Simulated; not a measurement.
# How long does r²SCAN take for NbP?

The system is a periodic cell of composition NbP. A run at the r²SCAN level (32 atoms, 2×2×2 k mesh) finished in 5.2 s, on one NVIDIA H100 GPU and 2 threads of an AMD EPYC 7R13 (Zen 3).

Cell: 32 atoms, space group I4_1md, edges of 6.694, 6.694 and 11.429 Å, angles of 90°, 16.00 Å³ per atom. Single points with forces and stress, run with an electronic-structure code. Settings: a 2×2×2 k mesh; no spin polarisation. Each one ran with one NVIDIA H100 GPU and 2 threads of an AMD EPYC 7R13 (Zen 3).
- LDA (plane waves to 420 eV with PAW (an earlier set)): 1.8 s; gap 0.04 eV, pressure −7.8 GPa, largest force 0.047 eV/Å
- PBEsol (plane waves to 420 eV with PAW (an earlier set)): 5.2 s; gap 0.04 eV, pressure −4.8 GPa, largest force 0.043 eV/Å
- r²SCAN (plane waves to 500 eV with PAW (an earlier set)): 5.2 s; gap 0.03 eV, pressure 0.2 GPa, largest force 0.044 eV/Å

No ratio to LDA is drawn for r²SCAN, since the runs differ in settings.

Each time is the wall time of a single run on a host shared with other jobs, which makes it rough. Other jobs may have used the GPU too. The times of the program are those of a development build of December 2026. Gaps are read on the k mesh, which can miss the band edges. The results hold for the settings shown, and need not be converged.
